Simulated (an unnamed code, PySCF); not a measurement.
# How long does CCSD(T) take for C6H4F?

C6H4F (SMILES CC#C[c+]1cc1F) has 11 atoms, and is taken here with a charge of +1 and with spin multiplicity 1. A run at the CCSD(T)/def2-SVP level (118 basis functions) needed 23 s in the unnamed code, on 2 threads of an Intel Xeon at 2.7 GHz.

Neighbour distances: C–F 1.27 Å, C–C 1.22 to 1.44 Å, C–H 1.09 to 1.11 Å. Single points, computed with the unnamed code. Hardware for each run: 2 threads of an Intel Xeon at 2.7 GHz.
- MP2 (def2-TZVPP, 273 functions; 7 frozen orbitals): 12 s; energy −329.82913 hartree, correlation energy −1.13073 hartree
- CCSD(T) (def2-SVP, 118 functions; 7 frozen orbitals): 23 s; energy −329.31118 hartree, correlation energy −0.99582 hartree

No cost ratio is given, since the runs differ in settings.

Another geometry was used too. Neighbour distances: C–F 1.27 Å, C–C 1.22 to 1.42 Å, C–H 1.07 to 1.09 Å. NMR calculation with field gradients and fields on a grid, run with PySCF 2.14.0 (with in-house routines). Settings: pcSseg-1 (139 functions); density fitting; PBE0. Result: mean C shielding 63.0 ppm, mean H shielding 27.03 ppm, HOMO–LUMO gap 5.34 eV.

Neighbour distances: C–F 1.27 Å, C–C 1.22 to 1.42 Å, C–H 1.07 to 1.09 Å. Single point, run with the unnamed code. Settings: def2-SVP (118 functions); no search from other starts. r²SCAN-D4 took 2.4 s on 2 threads of an Intel Xeon at 2.7 GHz. Result: energy −330.02330 hartree.

The CCSD(T)/def2-SVP run was launched with `dft run input.yaml --threads 2 --pin off --max-ram 4350MiB --events-out events.jsonl --progress --plain --runs-dir runs`.

Each time is the wall time of a single run on a host shared with other jobs, which makes it rough. The times of the unnamed code are those of a development build of December 2026. Unless noted, its times include a search for a lower state from other starts. The results hold for the settings shown, and need not be converged.
